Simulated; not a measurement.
# Sn31O64: results and run times by method

The system is a supercell of composition Sn31O64 with a charge of −3 per cell. A run at the r²SCAN level (95 atoms, 1×1×1 k mesh) finished in 13 s, on one NVIDIA H100 GPU and 4 threads of an AMD EPYC 7R13 (Zen 3). Every run below took under a minute.

Cell: 95 atoms, edges of 11.626, 11.626 and 13.654 Å, angles of 54°, 54° and 71.9°, 12.71 Å³ per atom. Single points with forces, run with an electronic-structure code. Settings: a 1×1×1 k mesh; spin-polarised; total moment held. Hardware for each run: one NVIDIA H100 GPU and 4 threads of an AMD EPYC 7R13 (Zen 3).
- PBE (plane waves to 420 eV with PAW (an earlier set); started from an earlier run): 7.0 s; gap 0.16 eV, largest force 0.027 eV/Å, net moment 1.00 μB
- r²SCAN (plane waves to 500 eV with PAW (an earlier set)): 13 s; gap 0.17 eV, largest force 0.458 eV/Å, net moment 1.00 μB

No cost ratio is given, since the runs differ in settings.

Times are wall-clock times, each measured once on a host shared with other jobs, which makes it rough. Other jobs may have used the GPU too. The program was a development build of December 2026, and later builds may differ in speed. With spin, its times can include a search for a lower state. Gaps lie between the cell's highest filled and lowest empty level on the k mesh. The results hold for the settings shown, and need not be converged.
